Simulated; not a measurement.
C6H4ClNO: results and run times by method

C6H4ClNO (SMILES N#CC1=C(Cl)C(=O)CC1) has 13 atoms, and is taken here as neutral and with spin multiplicity 1. A run at the CCSD(T)/def2-SVP level (150 basis functions) took 42 s, on 4 threads of an Arm Neoverse V1.

Neighbour distances include: C–Cl 1.71 Å, C–O 1.20 Å, C–N 1.16 Å, C–C 1.36 to 1.54 Å. Single points, run with an electronic-structure code. Each run used 4 threads of an Arm Neoverse V1.

Method   Basis                       Energy (hartree)  Correlation energy (hartree)  HOMO–LUMO gap (eV)  Dipole (D)  Wall time  Notes
PBE0     def2-SVPD (222 functions)   −820.24049        –                             5.16                3.64        7.2 s      also forces
MP2      def2-TZVPP (346 functions)  −820.00841        −1.54065                      –                   –           13 s       13 frozen orbitals
CCSD(T)  def2-SVP (150 functions)    −819.23880        −1.34035                      –                   –           42 s       13 frozen orbitals

No ratio to PBE0/def2-SVPD is drawn for MP2/def2-TZVPP or CCSD(T)/def2-SVP, since the runs differ in settings.

Another geometry was used too. Neighbour distances include: C–Cl 1.70 Å, C–O 1.20 Å, C–N 1.15 Å, C–C 1.35 to 1.53 Å. Single point, run with an electronic-structure code. Settings: def2-SVP (150 functions); no search from other starts. r²SCAN-D4 took 2.1 s on 4 threads of an Arm Neoverse V1. Result: energy −820.54839 hartree.

The CCSD(T)/def2-SVP run was launched with:
    dft run input.yaml --threads 4 --pin off --max-ram 7830MiB --events-out events.jsonl --progress --plain --runs-dir runs

Each time is the wall time of a single run on a host shared with other jobs, which makes it rough. The times of the program are those of a development build of December 2026. Unless noted, its times include a search for a lower state from other starts. Results belong to these settings; their convergence is not shown here.
